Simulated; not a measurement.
# How long does HSE06 take for B23SiO36?

The system is a supercell of composition B23SiO36. A run at the HSE06 level (60 atoms, 1×1×1 shifted k mesh) needed 67 s, on 8 threads of an Intel Xeon 6975P-C (Granite Rapids), building on an earlier run. Every run below took under five minutes.

Cell: 60 atoms, edges of 11.257, 11.257 and 9.429 Å, angles of 131.3°, 131.3° and 84°, 9.13 Å³ per atom. Single points with forces, computed with an electronic-structure code. Settings: spin-polarised; total moment held. Hardware for each run: 8 threads of an Intel Xeon 6975P-C (Granite Rapids).

| Method | Basis | k mesh | Gap (eV) | Largest force (eV/Å) | Net moment (μB) | Wall time | Notes |
| --- | --- | --- | --- | --- | --- | --- | --- |
| PBEsol | PAW (an earlier set), 420 eV | 2×2×2 shifted | 1.44 | 0.056 | 1.00 | 18 s | started from an earlier run; also populations, field gradients and analysis of states |
| r²SCAN | PAW (an earlier set), 500 eV | 1×1×1 shifted | 2.56 | 0.543 | 1.00 | 10 s |  |
| HSE06 | PAW (an earlier set), 420 eV | 1×1×1 shifted | 3.15 | 0.622 | 1.00 | 67 s | started from an earlier run; also populations, field gradients and analysis of states |

No ratio to PBEsol is drawn for r²SCAN or HSE06, since the runs differ in settings.

The HSE06 run was launched with `dft run input.yaml --threads 8 --pin off --max-ram 19783MiB --backend cpu --events-out ev --progress --plain --runs-dir out`.

Times are wall-clock times, each measured once on a shared host, where other jobs can slow it. The times of the program are those of a development build of December 2026. With spin, its times can include a search for a lower state. Gaps lie between the cell's highest filled and lowest empty level on the k mesh. The 1×1×1 and 2×2×2 meshes are coarse, and a denser one would cost more. The results hold for the settings shown, and need not be converged.
